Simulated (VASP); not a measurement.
# NaCr: results and run times by method

The system is a crystal of composition NaCr. A run at the HSE06 level (2 atoms, 4×4×4 k mesh) took 6.2 min in VASP, with 1 MPI rank on an AMD EPYC (Zen 5).

Starting cell: 2 atoms, space group Pm-3m, edges of 3.264 Å, angles of 90°, 17.38 Å³ per atom. Relaxations of cell and atoms, run with VASP 6.6.1. Further output: populations. Settings: plane waves to 600 eV with PAW (Cr_pv, Na_pv); an 8×8×8 k mesh; spin-polarised.
- PBE: 5.8 min with 1 MPI rank on an Intel Xeon Platinum 8175M (Skylake); relaxed volume 25.03 Å³/atom, no gap, net moment 4.94 μB
- r²SCAN: 16 min with 1 MPI rank on an Intel Xeon Platinum 8259CL (Cascade Lake); relaxed volume 25.37 Å³/atom, no gap, net moment 5.11 μB

No ratio is drawn from the two times, since the runs differ in hardware and settings. The cell relaxes to 25.37 Å³ per atom with r²SCAN, against 25.03 with PBE.

The cell is the same as at the start above. Single points with populations, run with VASP 6.6.1. Settings: spin-polarised.
- PBE (plane waves to 520 eV with PAW (Cr_pv, Na_pv); 8×8×8 mesh): 45 s with 1 MPI rank on an Intel Xeon Platinum 8175M (Skylake); no gap, pressure 15.5 GPa, net moment 4.52 μB
- HSE06 (plane waves to 400 eV with PAW (Cr_pv, Na_pv); 4×4×4 mesh; also fields on a grid): 6.2 min with 1 MPI rank on an AMD EPYC (Zen 5); no gap, pressure 16.6 GPa, net moment 4.47 μB

No ratio is drawn from the two times, since the runs differ in hardware and settings. The time of HSE06 includes a first step with PBE, which took 7.3 s.

Each step of the HSE06 run was launched with `mpirun -np 1 vasp_std > vasp.out`.

Times are wall-clock times, each measured once on a host shared with other jobs, which makes it rough. The 4×4×4 mesh is coarse, and a denser one would cost more. Results belong to these settings; their convergence is not shown here.
